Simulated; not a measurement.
How long does CCSD(T) take for Si2H6OClF3?

Si2H6OClF3 has 13 atoms, and is taken here as neutral and with spin multiplicity 1. A run at the CCSD(T)/def2-TZVPP level (334 basis functions) took 8.5 s, on one NVIDIA H100 GPU and 4 threads of an AMD EPYC 7R13 (Zen 3). Every run below took under ten seconds.

Neighbour distances include: Si–Cl 2.08 Å, Si–Si 2.33 Å, Si–F 1.59 Å, Si–H 1.48 to 1.49 Å. No bond of normal length joins Si2H3ClF2, H2O and HF, which come within 1.92 Å. The geometry need not be a minimum. Single points, computed with an electronic-structure code.

Method     Basis                       Energy (hartree)  Correlation energy (hartree)  HOMO–LUMO gap (eV)  Wall time  Hardware                                            Notes
BLYP-D4    def2-TZVPP (334 functions)  −1417.92847       –                             –                   3.0 s      1 × NVIDIA H100 + 4 threads, AMD EPYC 7R13 (Zen 3)
PBE-D4     def2-TZVPP (334 functions)  −1417.10879       –                             –                   2.4 s      1 × NVIDIA H100 + 4 threads, AMD EPYC 7R13 (Zen 3)
B97M-V     def2-TZVPP (334 functions)  −1417.55753       –                             –                   5.5 s      1 × NVIDIA H100 + 4 threads, AMD EPYC 7R13 (Zen 3)
r²SCAN-D4  def2-TZVPP (334 functions)  −1417.71936       –                             –                   8.5 s      1 × NVIDIA H100 + 4 threads, AMD EPYC 7R13 (Zen 3)
HF         STO-3G (53 functions)       −1397.27646       –                             –                   0.25 s     4 threads, AMD EPYC 7R13 (Zen 3)
B3LYP-D4   def2-TZVPP (334 functions)  −1418.03827       –                             –                   2.5 s      1 × NVIDIA H100 + 4 threads, AMD EPYC 7R13 (Zen 3)
PBE0-D4    def2-TZVPP (334 functions)  −1417.20278       –                             8.35                3.4 s      1 × NVIDIA H100 + 4 threads, AMD EPYC 7R13 (Zen 3)
ωB97M-V    def2-TZVPP (334 functions)  −1417.79055       –                             –                   4.0 s      1 × NVIDIA H100 + 4 threads, AMD EPYC 7R13 (Zen 3)
B2PLYP     def2-TZVPP (334 functions)  −1417.38164       –                             –                   3.1 s      1 × NVIDIA H100 + 4 threads, AMD EPYC 7R13 (Zen 3)  19 frozen orbitals
MP2        def2-QZVPP (618 functions)  −1416.09770       −1.60321                      –                   5.5 s      1 × NVIDIA H100 + 4 threads, AMD EPYC 7R13 (Zen 3)  19 frozen orbitals
RPA@PBE    def2-TZVPP (334 functions)  −1416.66178       −2.31326                      –                   3.7 s      1 × NVIDIA H100 + 4 threads, AMD EPYC 7R13 (Zen 3)  19 frozen orbitals
CCSD(T)    def2-TZVPP (334 functions)  −1416.00975       −1.56413                      –                   8.5 s      1 × NVIDIA H100 + 4 threads, AMD EPYC 7R13 (Zen 3)  19 frozen orbitals

No ratio to PBE-D4/def2-TZVPP is drawn for the higher levels, because of different settings or a GPU on a shared host.

The CCSD(T)/def2-TZVPP run was launched with:
    dft run in.yaml --threads 4 --pin off --events-out ev --progress --plain --max-ram 66560MiB --backend cuda --devices 0, --max-vram 37GiB

Each time is the wall time of a single run on a shared host, where other jobs can slow it. Other jobs may have used the GPU too. The program was a development build of December 2026, and later builds may differ in speed. Unless noted, its times include a search for a lower state from other starts. Results belong to these settings; their convergence is not shown here.
